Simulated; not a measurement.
# GaGeH5Te: results and run times by method

GaGeH5Te (SMILES [GaH2][GeH2][TeH]) has 8 atoms, and is taken here as neutral and with spin multiplicity 1. A run at the CCSD(T)/def2-TZVPP level (216 basis functions) finished in 3.6 min, on 4 threads of an Arm Neoverse V1. Every run below took under five minutes.

Neighbour distances include: Ge–Te 2.57 Å, Ga–Ge 2.45 Å, Te–H 1.66 Å, Ge–H 1.54 Å. Single points, computed with an electronic-structure code. Settings: core potential. Each run used 4 threads of an Arm Neoverse V1.

| Method | Basis | Energy (hartree) | Correlation energy (hartree) | HOMO–LUMO gap (eV) | Dipole (D) | Wall time | Notes |
| --- | --- | --- | --- | --- | --- | --- | --- |
| LDA | def2-TZVPP (216 functions) | −4266.27362 | – | 2.10 | – | 1.4 s |  |
| BLYP-D4 | def2-TZVPP (216 functions) | −4272.97036 | – | 2.12 | – | 2.3 s |  |
| B97M-V | def2-TZVPP (216 functions) | −4272.13033 | – | 2.52 | – | 9.5 s |  |
| r²SCAN-D4 | def2-TZVPP (216 functions) | −4272.97980 | – | 2.69 | 1.13 | 6.0 s | also forces |
| HSE06-D4 | def2-TZVPP (216 functions) | −4272.39117 | – | 3.27 | – | 4.3 s |  |
| PBE0-D4 | def2-TZVPP (216 functions) | −4272.39388 | – | 4.03 | – | 3.7 s |  |
| r²SCANh-D4 | def2-TZVPP (216 functions) | −4272.95050 | – | 3.33 | – | 6.5 s |  |
| B2PLYP | def2-TZVPP (216 functions) | −4271.97636 | – | – | – | 7.0 s | 22 frozen orbitals |
| MP2 | def2-QZVPP (410 functions) | −4270.25382 | −1.63018 | – | – | 24 s | 22 frozen orbitals |
| RPA@PBE | def2-TZVPP (216 functions) | −4269.87011 | −1.40284 | – | – | 6.5 s | 22 frozen orbitals |
| CCSD(T) | def2-TZVPP (216 functions) | −4269.52427 | −0.98504 | – | – | 3.6 min | 22 frozen orbitals |

At the same numerical settings on the same kind of machine, B2PLYP/def2-TZVPP took about 5.2 times as long as LDA/def2-TZVPP, RPA@PBE/def2-TZVPP about 4.8 times and CCSD(T)/def2-TZVPP about 160 times. No ratio to LDA/def2-TZVPP is drawn for r²SCAN-D4/def2-TZVPP or MP2/def2-QZVPP, since the runs differ in settings.

The CCSD(T)/def2-TZVPP run was launched with `dft run in.yaml --threads 4 --pin off --events-out ev --progress --plain --max-ram 10444MiB`.

Times are wall-clock times, each measured once on a shared host, where other jobs can slow it. The times of the program are those of a development build of December 2026. Unless noted, its times include a search for a lower state from other starts. The results hold for the settings shown, and need not be converged.
